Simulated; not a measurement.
# Timings for TiW4Ge2: PBE and r²SCAN

The system is a crystal of composition TiW4Ge2. A run at the r²SCAN level (14 atoms, 8×8×8 k mesh) needed 96 s, on 1 thread of an Intel Xeon 6975P-C (Granite Rapids). Every run below took under five minutes.

Cell: 14 atoms, space group I4/mcm, edges of 7.387 Å, angles of 96.2°, 96.2° and 141.6°, 16.88 Å³ per atom. Single points with forces and stress, run with an electronic-structure code. Settings: an 8×8×8 k mesh; no spin polarisation. Hardware for each run: 1 thread of an Intel Xeon 6975P-C (Granite Rapids).

| Method | Basis | Gap (eV) | Pressure (GPa) | Largest force (eV/Å) | Wall time | Notes |
| --- | --- | --- | --- | --- | --- | --- |
| PBE | PAW, 420 eV | none | 0.0 | 0.004 | 3.2 min | also bands on a path, DOS, populations and fields on a grid |
| r²SCAN | PAW, 500 eV | none | −3.7 | 0.199 | 96 s |  |

No cost ratio is given, since the runs differ in settings.

The r²SCAN run was launched with `dft run input.yaml --threads 1 --pin off --max-ram 2560MiB --backend cpu --events-out ev --progress --plain --runs-dir out`.

Times are wall-clock times, each measured once on a shared host, where other jobs can slow it. The times of the program are those of a development build of December 2026. The results hold for the settings shown, and need not be converged.
